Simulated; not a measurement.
# The cost of calculations on C4H10AlGaSe

C4H10AlGaSe has 17 atoms, and is taken here as neutral and with spin multiplicity 1. A run at the CCSD(T)/def2-TZVPP level (402 basis functions) took 30 s, on one NVIDIA H100 GPU and 2 threads of an AMD EPYC 7R13 (Zen 3). Every run below took under a minute.

Neighbour distances include: Ga–Se 2.61 Å, Ga–Al 2.93 Å, C–Se 1.94 to 1.98 Å, Ga–C 1.97 Å. Single points, run with an electronic-structure code. Each one ran with one NVIDIA H100 GPU and 2 threads of an AMD EPYC 7R13 (Zen 3).

| Method | Basis | Energy (hartree) | Correlation energy (hartree) | HOMO–LUMO gap (eV) | Dipole (D) | Wall time | Notes |
| --- | --- | --- | --- | --- | --- | --- | --- |
| LDA | def2-TZVPP (402 functions) | −4718.31448 | – | 3.84 | – | 23 s |  |
| revPBE-D4 | def2-TZVPP (402 functions) | −4726.91978 | – | 3.98 | – | 29 s |  |
| B97M-V | def2-TZVPP (402 functions) | −4726.46354 | – | 4.37 | – | 18 s |  |
| r²SCAN-D4 | def2-TZVPP (402 functions) | −4727.16913 | – | 4.34 | 2.79 | 13 s | also forces |
| HSE06-D4 | def2-TZVPP (402 functions) | −4726.46294 | – | 5.01 | – | 16 s |  |
| PBE0-D4 | def2-TZVPP (402 functions) | −4726.47728 | – | 5.76 | – | 22 s |  |
| r²SCAN0-D4 | def2-TZVPP (402 functions) | −4727.11525 | – | 6.02 | – | 18 s |  |
| B2PLYP | def2-TZVPP (402 functions) | −4726.29215 | – | – | – | 15 s | 27 frozen orbitals |
| MP2 | def2-QZVPP (776 functions) | −4724.29548 | −1.88016 | – | – | 13 s | 27 frozen orbitals |
| RPA@PBE | def2-TZVPP (402 functions) | −4724.29708 | −2.09353 | – | – | 9.0 s | 27 frozen orbitals |
| CCSD(T) | def2-TZVPP (402 functions) | −4723.70401 | −1.38996 | – | – | 30 s | 27 frozen orbitals |

No ratio to LDA/def2-TZVPP is drawn for the higher levels, because of different settings or a GPU on a shared host. A busy host probably lengthened several of these runs.

The CCSD(T)/def2-TZVPP run was launched with `dft run in.yaml --threads 2 --pin off --events-out ev --progress --plain --max-ram 32768MiB --backend cuda --devices 0, --max-vram 18GiB`.

Each time is the wall time of a single run on a shared host, where other jobs can slow it. Other jobs may have used the GPU too. The times of the program are those of a development build of December 2026. Unless noted, its times include a search for a lower state from other starts. Results belong to these settings; their convergence is not shown here.
